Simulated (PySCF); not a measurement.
# Timings for C5H6F2: PBE0 and B3LYP

C5H6F2 (SMILES CC1=CC(F)(F)C1) has 13 atoms, and is taken here as neutral and with spin multiplicity 1. A TDDFT calculation at the B3LYP/def2-SVPD level (194 basis functions) needed 31 s in PySCF, on 1 thread of an Arm Neoverse V1. Every run below took under a minute.

Neighbour distances: C–F 1.36 Å, C–C 1.34 to 1.55 Å, C–H 1.07 to 1.09 Å. TDDFT calculation with polarisability and fields on a grid, run with PySCF 2.14.0 (with in-house routines). Settings: def2-SVPD (194 functions); density fitting. B3LYP (8 singlets and 3 triplets) took 31 s on 1 thread of an Arm Neoverse V1. Result: lowest singlet excitation 6.99 eV, HOMO–LUMO gap 7.11 eV.

The geometry is the same as above. NMR calculation with field gradients, computed with PySCF 2.14.0 (with in-house routines). Settings: pcSseg-1 (149 functions); density fitting. PBE0 took 15 s on 1 thread of an Arm Neoverse V1. Result: mean C shielding 88.3 ppm, mean H shielding 28.68 ppm, HOMO–LUMO gap 7.62 eV.

Times are wall-clock times, each measured once on a host shared with other jobs, which makes it rough. Results belong to these settings; their convergence is not shown here.
